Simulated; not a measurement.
# The cost of calculations on C2H4In

C2H4In has 7 atoms, and is taken here with a charge of +1 and with spin multiplicity 1. A run at the r²SCAN-D4/def2-SVP level (74 basis functions) needed 3.3 s, on 1 thread of an Intel Xeon at 2.5 GHz (Skylake/Cascade Lake). Every run below took under ten seconds.

Neighbour distances: In–C 2.44 Å, C–C 1.39 Å, In–H 1.90 Å, C–H 1.10 to 1.12 Å. Single points, computed with an electronic-structure code. Each one ran with 1 thread of an Intel Xeon at 2.5 GHz (Skylake/Cascade Lake).

| Method | Basis | Energy (hartree) | Wall time | Notes |
| --- | --- | --- | --- | --- |
| r²SCAN-D4 | def2-SVP (74 functions) | −268.26368 | 3.3 s | no search from other starts; core potential |
| HF | STO-3G (41 functions) | −5759.64705 | 1.4 s |  |

No cost ratio is given, since the runs differ in settings.

The r²SCAN-D4/def2-SVP run was launched with `dft run input.yaml --threads 1 --pin off --max-ram 2610MiB --events-out events.jsonl --progress --plain --runs-dir runs`.

Times are wall-clock times, each measured once on a shared host, where other jobs can slow it. The program was a development build of December 2026, and later builds may differ in speed. Unless noted, its times include a search for a lower state from other starts. Results belong to these settings; their convergence is not shown here.
